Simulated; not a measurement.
# C7H5NS: results and run times by method

C7H5NS (SMILES C#Cc1ccc(S)cn1) has 14 atoms, and is taken here as neutral and with spin multiplicity 1. A run at the CCSD(T)/def2-SVP level (155 basis functions) took 94 s, on 2 threads of an Arm Neoverse V1. Every run below took under five minutes.

Neighbour distances include: C–S 1.77 Å, C–N 1.33 to 1.34 Å, C–C 1.21 to 1.44 Å, S–H 1.35 Å. Single points, run with an electronic-structure code. Hardware for each run: 2 threads of an Arm Neoverse V1.

| Method | Basis | Energy (hartree) | Correlation energy (hartree) | Wall time | Notes |
| --- | --- | --- | --- | --- | --- |
| MP2 | def2-TZVPP (360 functions) | −721.46668 | −1.44960 | 31 s | 13 frozen orbitals |
| CCSD(T) | def2-SVP (155 functions) | −720.80671 | −1.28477 | 94 s | 13 frozen orbitals |

No cost ratio is given, since the runs differ in settings.

Another geometry was used too. Neighbour distances include: C–S 1.76 Å, C–N 1.31 to 1.33 Å, C–C 1.20 to 1.42 Å, S–H 1.33 Å. Single point, computed with an electronic-structure code. Settings: def2-SVP (155 functions); no search from other starts. r²SCAN-D4 took 5.1 s on 2 threads of an Arm Neoverse V1. Result: energy −722.04313 hartree, HOMO–LUMO gap 3.71 eV.

The CCSD(T)/def2-SVP run was launched with `dft run input.yaml --threads 2 --pin off --max-ram 5220MiB --events-out events.jsonl --progress --plain --runs-dir runs`.

Each time is the wall time of a single run on a host shared with other jobs, which makes it rough. The times of the program are those of a development build of December 2026. Unless noted, its times include a search for a lower state from other starts. The results hold for the settings shown, and need not be converged.
